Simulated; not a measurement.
C4HK: results and run times by method

C4HK (SMILES C#CC#[C][K]) has 6 atoms, and is taken here as neutral and with spin multiplicity 1. A run at the CCSD(T)/def2-TZVP level (163 basis functions) needed 8.1 s, on 2 threads of an Arm Neoverse V2. Every run below took under ten seconds.

Neighbour distances: K–C 2.59 Å, C–C 1.22 to 1.37 Å, C–H 1.07 Å. Single points, run with an electronic-structure code. Each one ran with 2 threads of an Arm Neoverse V2.

Method   Basis                       Energy (hartree)  Correlation energy (hartree)  HOMO–LUMO gap (eV)  Dipole (D)  Wall time  Notes
PBE0     def2-TZVPD (193 functions)  −752.51183        –                             3.94                11.22       4.5 s      also forces
CCSD(T)  def2-TZVP (163 functions)   −751.95320        −0.81558                      –                   –           8.1 s      9 frozen orbitals

No cost ratio is given, since the runs differ in settings.

Another geometry was used too. Neighbour distances: K–C 2.48 Å, C–C 1.21 to 1.37 Å, C–H 1.05 Å. Single point, run with an electronic-structure code. Settings: def2-SVP (85 functions); no search from other starts. r²SCAN-D4 took 1.2 s on 2 threads of an Arm Neoverse V2. Result: energy −752.49475 hartree.

The CCSD(T)/def2-TZVP run was launched with:
    dft run input.yaml --threads 2 --pin off --max-ram 4350MiB --events-out events.jsonl --progress --plain --runs-dir runs

Each time is the wall time of a single run on a shared host, where other jobs can slow it. The times of the program are those of a development build of December 2026. Unless noted, its times include a search for a lower state from other starts. The results hold for the settings shown, and need not be converged.
